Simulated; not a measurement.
# InSi2H3Cl at 2 levels of theory: results, times and hardware

InSi2H3Cl has 7 atoms, and is taken here with a charge of +1 and with spin multiplicity 1. A run at the r²SCAN-D4/def2-SVP level (95 basis functions) needed 2.1 s, on 1 thread of an Intel Xeon Platinum 8488C (Sapphire Rapids). Every run below took under ten seconds.

Neighbour distances: In–Cl 2.94 Å, In–Si 3.05 to 3.07 Å, Si–Cl 2.10 Å, Si–H 1.49 to 1.52 Å. Single points, computed with an electronic-structure code. Each one ran with 1 thread of an Intel Xeon Platinum 8488C (Sapphire Rapids).

| Method | Basis | Energy (hartree) | HOMO–LUMO gap (eV) | Wall time | Notes |
| --- | --- | --- | --- | --- | --- |
| r²SCAN-D4 | def2-SVP (95 functions) | −1230.46778 | 1.66 | 2.1 s | no search from other starts; core potential |
| HF | STO-3G (57 functions) | −6710.18610 | – | 0.85 s |  |

No ratio is drawn from the two times, since the runs differ in settings.

The r²SCAN-D4/def2-SVP run was launched with `dft run input.yaml --threads 1 --pin off --max-ram 2610MiB --events-out events.jsonl --progress --plain --runs-dir runs`.

Times are wall-clock times, each measured once on a shared host, where other jobs can slow it. The times of the program are those of a development build of December 2026. Unless noted, its times include a search for a lower state from other starts. The results hold for the settings shown, and need not be converged.
